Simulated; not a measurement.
# The cost of calculations on CHF3Ge

CHF3Ge has 6 atoms, and is taken here as neutral and with spin multiplicity 1. A run at the r²SCAN-D4/def2-SVP level (93 basis functions) took 1.3 s, on 1 thread of an Intel Xeon 6975P-C (Granite Rapids).

Neighbour distances: Ge–F 1.82 Å, C–F 1.31 Å, C–H 1.11 Å. No bond of normal length joins CHF and GeF2, which come within 2.69 Å. Single points, run with an electronic-structure code. Each run used 1 thread of an Intel Xeon 6975P-C (Granite Rapids).

| Method | Basis | Energy (hartree) | HOMO–LUMO gap (eV) | Wall time | Notes |
| --- | --- | --- | --- | --- | --- |
| r²SCAN-D4 | def2-SVP (93 functions) | −2414.48020 | 2.15 | 1.3 s | no search from other starts |
| HF | STO-3G (39 functions) | −2383.68700 | – | 0.20 s |  |

No cost ratio is given, since the runs differ in settings.

The r²SCAN-D4/def2-SVP run was launched with `dft run input.yaml --threads 1 --pin off --max-ram 2610MiB --events-out events.jsonl --progress --plain --runs-dir runs`.

Each time is the wall time of a single run on a shared host, where other jobs can slow it. The times of the program are those of a development build of December 2026. Unless noted, its times include a search for a lower state from other starts. The results hold for the settings shown, and need not be converged.
